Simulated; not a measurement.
Si2Te4 at 6 levels of theory: results, times and hardware

Si2Te4 has 6 atoms, and is taken here as neutral and with spin multiplicity 1. A run at the CCSD(T)/def2-SVP level (140 basis functions) took 52 s, on 4 threads of an Arm Neoverse V2, building on an earlier run. Every run below took under a minute.

Neighbour distances: Te–Te 2.76 to 2.86 Å, Si–Te 2.48 to 2.74 Å, Si–Si 2.38 Å. Single points, computed with an electronic-structure code. Settings: no search from other starts; core potential; started from an earlier run. Each run used 4 threads of an Arm Neoverse V2.

Method     Basis                      Energy (hartree)  Correlation energy (hartree)  HOMO–LUMO gap (eV)  Dipole (D)  Wall time  Notes
PBE-D4     def2-TZVP (274 functions)  −1650.95744       –                             1.41                0.82        6.0 s      also forces
revPBE-D4  def2-TZVP (274 functions)  −1651.34275       –                             1.44                –           4.3 s
B97M-V     def2-TZVP (274 functions)  −1651.04083       –                             1.84                –           23 s
r²SCAN-D4  def2-TZVP (274 functions)  −1651.61095       –                             1.67                –           11 s
PBE0-D4    def2-TZVP (274 functions)  −1651.06364       –                             3.05                –           11 s
CCSD(T)    def2-SVP (140 functions)   −1646.44474       −0.71121                      –                   –           52 s       26 frozen orbitals

No ratio to PBE-D4/def2-TZVP is drawn for the higher levels, since the runs differ in settings.

The CCSD(T)/def2-SVP run was launched with:
    dft run in.yaml --threads 4 --pin off --events-out ev --progress --plain --max-ram 4787MiB

Each time is the wall time of a single run on a host shared with other jobs, which makes it rough. The times of the program are those of a development build of December 2026. Results belong to these settings; their convergence is not shown here.
